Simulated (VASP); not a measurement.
A run of VASP 6.6.1 is set up as follows.

Contents of INCAR:

```
SYSTEM = Al
PREC     = Accurate       ! precision mode
ENCUT    = 520            ! plane-wave cutoff, eV
EDIFF    = 0.05           ! SCF threshold, eV
ISMEAR   = 0              ! smearing method
SIGMA    = 0.1            ! smearing width, eV
LREAL    = .FALSE.        ! projectors in reciprocal space
LASPH    = .TRUE.         ! aspherical terms in the spheres
NELM     = 60             ! most SCF steps
ALGO     = Normal         ! electronic algorithm
ISIF     = 3              ! what is computed and relaxed
LWAVE    = .FALSE.        ! write WAVECAR
LCHARG   = .FALSE.        ! write CHGCAR
GGA      = PE             ! functional
NBANDS   = 8              ! bands
IBRION   = 6              ! ionic algorithm
NFREE    = 2            
POTIM    = 0.015          ! step
NSW      = 1              ! ionic steps
```

The input KPOINTS:

```
Automatic mesh
0
G
  18 18 18
  0 0 0
```

Contents of POSCAR:

```
Al                                      
1.0
   -0.0000000000      2.0202439283      2.0202439283
    2.0202439283      0.0000000000      2.0202439283
    2.0202439283      2.0202439283     -0.0000000000
  Al            
     1
Direct
     0.0000000000000000    0.0000000000000000    0.0000000000000000
```

Potentials or basis: VASP PAW PBE potentials, release 64 (Al).

Launch:

```sh
$ cat potpaw_PBE.64/Al/POTCAR > POTCAR
$ mpirun -np 1 vasp_std > vasp.out
```

Q: Estimate the elastic constants C11, C12, C44.

A: 73, 63, -13 GPa.

Q: What does it give for the Voigt bulk modulus?

A: 66 GPa.

Elastic tensor in Voigt notation (GPa, in the Cartesian axes of the cell as first typed):
```
 73  63  63   0   0   0
 63  73  63   0   0   0
 63  63  73   0   0   0
  0   0   0 -13   0   0
  0   0   0   0 -13   0
  0   0   0   0   0 -13
```

Pressure term: the cell is under a tension of 1.9 GPa (a pressure of −1.9 GPa), the mean of the first three numbers on OUTCAR's first "in kB" line. With IBRION = 6, VASP's tables follow a convention in which the nine constants of the upper-left block (C11, C12, …, C33) lack the cell's pressure, while stability, moduli and sound speeds follow from the slopes of stress against strain, which include it. So 1.9 GPa was taken from those nine, and the others, such as C44, are unchanged. That makes C11 73 GPa in place of 75, and the Voigt bulk modulus 66 GPa in place of 68.

Caveat: the elastic tensor has a negative eigenvalue, so either the cell is unstable as it stands or the mesh is too thin.

The PBE single point behind this took 83 s of wall time on one MPI rank of Intel Xeon 6975P-C (Granite Rapids). The host was shared with other jobs.
